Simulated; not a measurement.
# Timings for BSiNH5: PBE, CCSD(T) and more

BSiNH5 has 8 atoms, and is taken here with a charge of −1 and with spin multiplicity 1. A run at the CCSD(T)/def2-TZVPPD level (207 basis functions) needed 48 s, on 2 threads of an Arm Neoverse V1. Every run below took under a minute.

Neighbour distances include: Si–N 1.63 Å, B–Si 1.97 Å, Si–H 1.54 Å, N–H 1.02 Å. Single points, computed with an electronic-structure code. Settings: def2-TZVPPD (207 functions). Each one ran with 2 threads of an Arm Neoverse V1.

| Method | Energy (hartree) | Correlation energy (hartree) | HOMO–LUMO gap (eV) | Wall time | Notes |
| --- | --- | --- | --- | --- | --- |
| PBE-D4 | −371.90734 | – | – | 2.4 s |  |
| r²SCAN-D4 | −372.08751 | – | – | 4.2 s |  |
| B3LYP-D4 | −372.20790 | – | – | 3.2 s |  |
| PBE0-D4 | −371.93973 | – | 5.86 | 2.9 s |  |
| ωB97M-V | −372.09586 | – | – | 10 s |  |
| CCSD(T) | −371.53651 | −0.53965 | – | 48 s | 7 frozen orbitals |

With matching settings and hardware, r²SCAN-D4 took about 1.7 times as long as PBE-D4, ωB97M-V about 4.2 times and CCSD(T) about 20 times.

The CCSD(T) run was launched with `dft run in.yaml --threads 2 --pin off --events-out ev --progress --plain --max-ram 4352MiB`.

Each time is the wall time of a single run on a shared host, where other jobs can slow it. The times of the program are those of a development build of December 2026. Unless noted, its times include a search for a lower state from other starts. The results hold for the settings shown, and need not be converged.
